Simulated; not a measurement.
# TiSi: results and run times by method

TiSi has 2 atoms, and is taken here with a charge of +1 and with spin multiplicity 2. A run at the CCSD(T)/def2-QZVPP level (163 basis functions) took 2.5 min, on one NVIDIA H100 GPU and 2 threads of an AMD EPYC 7R13 (Zen 3). Every run below took under five minutes.

Neighbour distances: Ti–Si 2.46 Å. Single points, computed with an electronic-structure code.

| Method | Basis | Energy (hartree) | Correlation energy (hartree) | Wall time | Hardware | Notes |
| --- | --- | --- | --- | --- | --- | --- |
| PBE | def2-SVP (49 functions) | −1137.97175 | – | 1.9 min | 1 thread, AMD EPYC 7R13 (Zen 3) | unrestricted |
| r²SCAN | def2-SVP (49 functions) | −1138.28421 | – | 3.3 min | 1 thread, AMD EPYC 7R13 (Zen 3) | unrestricted |
| HF | def2-SVP (49 functions) | −1136.84957 | – | 15 s | 1 thread, AMD EPYC 7R13 (Zen 3) | unrestricted |
| B3LYP | def2-SVP (49 functions) | −1138.37372 | – | 68 s | 1 thread, AMD EPYC 7R13 (Zen 3) | unrestricted |
| PBE0 | def2-SVP (49 functions) | −1138.01758 | – | 96 s | 1 thread, AMD EPYC 7R13 (Zen 3) | unrestricted |
| ωB97M-V | def2-SVP (49 functions) | −1138.26133 | – | 4.4 min | 1 thread, AMD EPYC 7R13 (Zen 3) | unrestricted |
| PBE-QIDH | def2-SVP (49 functions) | −1137.70278 | – | 88 s | 1 thread, AMD EPYC 7R13 (Zen 3) | 14 frozen orbitals; unrestricted |
| RPA@PBE | def2-SVP (49 functions) | −1137.03427 | −0.30947 | 84 s | 1 thread, AMD EPYC 7R13 (Zen 3) | 14 frozen orbitals; unrestricted |
| CCSD(T) | def2-SVP (49 functions) | −1136.95401 | −0.10444 | 68 s | 1 thread, AMD EPYC 7R13 (Zen 3) | 14 frozen orbitals; unrestricted |
| CCSD(T) | def2-QZVPP (163 functions) | −1137.22156 | −0.13773 | 2.5 min | 1 × NVIDIA H100 + 2 threads, AMD EPYC 7R13 (Zen 3) | 14 frozen orbitals; unrestricted |
| CCSDT(Q) | def2-SVP (49 functions) | −1136.95940 | −0.10983 | 2.4 min | 1 thread, AMD EPYC 7R13 (Zen 3) | 14 frozen orbitals; unrestricted |
| full CI | def2-SVP (49 functions) | −1136.95923 | – | 2.6 min | 1 × NVIDIA H100 + 2 threads, AMD EPYC 7R13 (Zen 3) | 14 frozen orbitals; restricted open-shell |

No ratio to PBE/def2-SVP is drawn for the higher levels, because of different hardware or settings or searches for a lower state. ⟨S²⟩ of the unrestricted determinant reaches 2.64, against 0.75 for a pure spin state. CCSDT(Q)/def2-SVP lies 5.39 millihartree below CCSD(T)/def2-SVP. The T1 diagnostic reaches 0.098, so coupled cluster is less dependable here than usual.

Another geometry was used too. Neighbour distances: Ti–Si 2.19 Å. Single points, run with an electronic-structure code. Settings: unrestricted.

| Method | Basis | Energy (hartree) | Correlation energy (hartree) | Wall time | Hardware | Notes |
| --- | --- | --- | --- | --- | --- | --- |
| PBE | def2-QZVPP (163 functions) | −1138.21584 | – | 27 s | 1 × NVIDIA H100 + 2 threads, AMD EPYC 7R13 (Zen 3) |  |
| MP2 | def2-SVP (49 functions) | −1137.04170 | −0.21691 | 34 s | 1 thread, Arm Neoverse V1 | 10 frozen orbitals |

No ratio is drawn from the two times, since the runs differ in hardware and settings. ⟨S²⟩ of the unrestricted determinant reaches 2.51, against 0.75 for a pure spin state.

The CCSD(T)/def2-QZVPP run was launched with `dft run in.yaml --threads 2 --pin off --events-out ev --progress --plain --max-ram 24576MiB --backend cuda --devices 0, --max-vram 18GiB`.

Each time is the wall time of a single run on a shared host, where other jobs can slow it. Other jobs may have used the GPU too. The times of the program are those of a development build of December 2026. Unless noted, its times include a search for a lower state from other starts. Results belong to these settings; their convergence is not shown here.
